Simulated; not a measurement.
# What PBE and CCSD(T) cost for Ga3

Ga3 has 3 atoms, and is taken here with a charge of +1 and with spin multiplicity 3, which need not be its ground state. A run at the CCSD(T)/def2-TZVPP level (144 basis functions) needed 18 s, on 4 threads of an Arm Neoverse V1, building on an earlier run. Every run below took under a minute.

Neighbour distances: Ga–Ga 2.87 Å. Single points, computed with an electronic-structure code. Settings: unrestricted; no search from other starts. Each one ran with 4 threads of an Arm Neoverse V1.

| Method | Basis | Energy (hartree) | Correlation energy (hartree) | Wall time | Notes |
| --- | --- | --- | --- | --- | --- |
| PBE-D4 | def2-TZVP (144 functions) | −5773.45147 | – | 2.4 s | started from an earlier run |
| r²SCAN-D4 | def2-TZVP (144 functions) | −5774.26465 | – | 6.5 s | started from an earlier run |
| HF | STO-3G (54 functions) | −5702.77190 | – | 4.9 s |  |
| HSE06-D4 | def2-TZVP (144 functions) | −5773.55154 | – | 4.1 s | started from an earlier run |
| PBE0-D4 | def2-TZVP (144 functions) | −5773.55168 | – | 4.4 s | started from an earlier run |
| r²SCANh-D4 | def2-TZVP (144 functions) | −5774.23134 | – | 8.0 s | started from an earlier run |
| PBE-QIDH | def2-TZVP (144 functions) | −5772.50764 | – | 7.5 s | 27 frozen orbitals; started from an earlier run |
| MP2 | def2-TZVP (144 functions) | −5770.09289 | −0.57119 | 4.2 s | 27 frozen orbitals; started from an earlier run |
| RPA@PBE | def2-TZVP (144 functions) | −5770.33650 | −0.88459 | 3.3 s | 27 frozen orbitals; started from an earlier run |
| CCSD(T) | def2-TZVPP (144 functions) | −5770.12242 | −0.60072 | 18 s | 27 frozen orbitals; started from an earlier run |

No ratio to PBE-D4/def2-TZVP is drawn for the higher levels, because of different settings or a start from an earlier run. ⟨S²⟩ of the unrestricted determinant reaches 4.30, against 2.00 for a pure spin state.

The CCSD(T)/def2-TZVPP run was launched with `dft run in.yaml --threads 4 --pin off --events-out ev --progress --plain --max-ram 3916MiB`.

Times are wall-clock times, each measured once on a host shared with other jobs, which makes it rough. The times of the program are those of a development build of December 2026. Results belong to these settings; their convergence is not shown here.
